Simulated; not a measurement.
# Timings for BSiNH4S: PBE, CCSD(T) and more

BSiNH4S has 8 atoms, and is taken here with a charge of +1 and with spin multiplicity 2. A run at the CCSD(T)/cc-pVDZ level (84 basis functions) took 72 s, on 1 thread of an Arm Neoverse V1. Every run below took under five minutes.

Neighbour distances include: Si–S 2.13 Å, Si–N 1.75 Å, B–Si 1.92 Å, B–N 1.38 Å. Single points, run with an electronic-structure code. Settings: cc-pVDZ (84 functions); unrestricted. Each one ran with 1 thread of an Arm Neoverse V1.

| Method | Energy (hartree) | Correlation energy (hartree) | Wall time | Notes |
| --- | --- | --- | --- | --- |
| PBE | −768.96489 | – | 14 s |  |
| revPBE | −769.24217 | – | 14 s |  |
| r²SCAN | −769.29153 | – | 33 s |  |
| HF | −767.64404 | – | 9.9 s |  |
| B3LYP | −769.42750 | – | 20 s |  |
| PBE0 | −769.02957 | – | 22 s |  |
| ωB97M-V | −769.30510 | – | 3.8 min |  |
| B2PLYP | −769.03274 | – | 31 s | 12 frozen orbitals |
| MP2 | −768.09642 | −0.45238 | 9.3 s | 12 frozen orbitals |
| CCSD(T) | −768.16201 | −0.51797 | 72 s | 12 frozen orbitals |

No ratio to PBE is drawn for the higher levels, because of different settings or searches for a lower state. MP2 gives 87 % of the correlation energy of CCSD(T). The T1 diagnostic reaches 0.048, so coupled cluster is less dependable here than usual.

The CCSD(T) run was launched with `dft run run.yaml --threads 1 --pin off --max-ram 2610MiB --events-out events.jsonl --progress --plain --runs-dir runs`.

Each time is the wall time of a single run on a host shared with other jobs, which makes it rough. The program was a development build of December 2026, and later builds may differ in speed. Unless noted, its times include a search for a lower state from other starts. Results belong to these settings; their convergence is not shown here.
